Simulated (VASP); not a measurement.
# Timings for VSi26C27: PBE and r²SCAN

The system is a supercell of composition VSi26C27 with a charge of +1 per cell. A run at the r²SCAN level (54 atoms, 3×3×3 k mesh) needed 58 min in VASP, with 1 MPI rank on an AMD EPYC (Zen 5).

Cell: 54 atoms, edges of 9.236 Å, angles of 60°, 10.32 Å³ per atom. Single points with forces and stress, computed with VASP 6.6.1. Settings: a 3×3×3 k mesh; no spin polarisation.

| Method | Basis | Largest force (eV/Å) | Wall time | Hardware | Notes |
| --- | --- | --- | --- | --- | --- |
| PBE | PAW (C, Si, V_sv), 520 eV | 0.037 | 13 min | 1 MPI rank, Intel Xeon Platinum 8488C (Sapphire Rapids) | also fields on a grid |
| r²SCAN | PAW (C, Si, V_sv), 580 eV | 0.064 | 58 min | 1 MPI rank, AMD EPYC (Zen 5) | also field gradients |

No cost ratio is given, since the runs differ in hardware and settings. The time of r²SCAN includes a first step with PBE, which took 16 min.

Each step of the r²SCAN run was launched with `mpirun -np 1 vasp_std > vasp.out`.

Times are wall-clock times, each measured once on a shared host, where other jobs can slow it. The results hold for the settings shown, and need not be converged.
